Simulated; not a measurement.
Ga16P15Se: results and run times by method

The system is a supercell of composition Ga16P15Se. A run at the HSE06 level (32 atoms, 1×1×1 shifted k mesh) took 40 s, on one NVIDIA H100 GPU and 2 threads of an AMD EPYC 7R13 (Zen 3), building on an earlier run. Every run below took under a minute.

Cell: 32 atoms, edges of 9.442 Å, angles of 109.5°, 20.25 Å³ per atom. Single points with forces, computed with an electronic-structure code. Settings: a 1×1×1 shifted k mesh; spin-polarised; total moment held. Each run used one NVIDIA H100 GPU and 2 threads of an AMD EPYC 7R13 (Zen 3).

Method  Basis                         Gap (eV)  Largest force (eV/Å)  Net moment (μB)  Wall time  Notes
LDA     PAW (an earlier set), 420 eV  0.08      0.023                 1.00             3.1 s
PBE     PAW (an earlier set), 550 eV  0.13      0.003                 1.00             2.8 s
r²SCAN  PAW (an earlier set), 500 eV  0.22      0.040                 1.00             3.0 s
HSE06   PAW (an earlier set), 420 eV  –         0.033                 –                40 s       started from an earlier run; also populations, field gradients and analysis of states

No ratio to PBE is drawn for r²SCAN or HSE06, since the runs differ in settings. At one k point in this cell, the results of HSE06 may be off.

Times are wall-clock times, each measured once on a host shared with other jobs, which makes it rough. Other jobs may have used the GPU too. The times of the program are those of a development build of December 2026. With spin, its times can include a search for a lower state. Gaps lie between the cell's highest filled and lowest empty level on the k mesh. The 1×1×1 mesh is coarse, and a denser one would cost more. The results hold for the settings shown, and need not be converged.
